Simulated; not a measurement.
What HF and r²SCAN cost for Si3HClF

Si3HClF (SMILES F[Si]=[Si]([SiH])Cl) has 6 atoms, and is taken here as neutral and with spin multiplicity 2. A run at the r²SCAN-D4/def2-SVP level (91 basis functions) finished in 3.3 s, on 2 threads of an Intel Xeon 6975P-C (Granite Rapids). Every run below took under ten seconds.

Neighbour distances: Si–Cl 2.23 Å, Si–Si 2.24 to 2.28 Å, Si–F 1.68 Å, Si–H 1.51 Å. Single points, computed with an electronic-structure code. Settings: unrestricted. Hardware for each run: 2 threads of an Intel Xeon 6975P-C (Granite Rapids).

Method     Basis                    Energy (hartree)  Wall time  Notes
r²SCAN-D4  def2-SVP (91 functions)  −1428.43523       3.3 s      no search from other starts
HF         STO-3G (42 functions)    −1409.93152       1.1 s

No ratio is drawn from the two times, since the runs differ in settings. ⟨S²⟩ of the unrestricted determinant reaches 1.01, against 0.75 for a pure spin state.

The r²SCAN-D4/def2-SVP run was launched with:
    dft run input.yaml --threads 2 --pin off --max-ram 4350MiB --events-out events.jsonl --progress --plain --runs-dir runs

Times are wall-clock times, each measured once on a shared host, where other jobs can slow it. The times of the program are those of a development build of December 2026. Unless noted, its times include a search for a lower state from other starts. The results hold for the settings shown, and need not be converged.
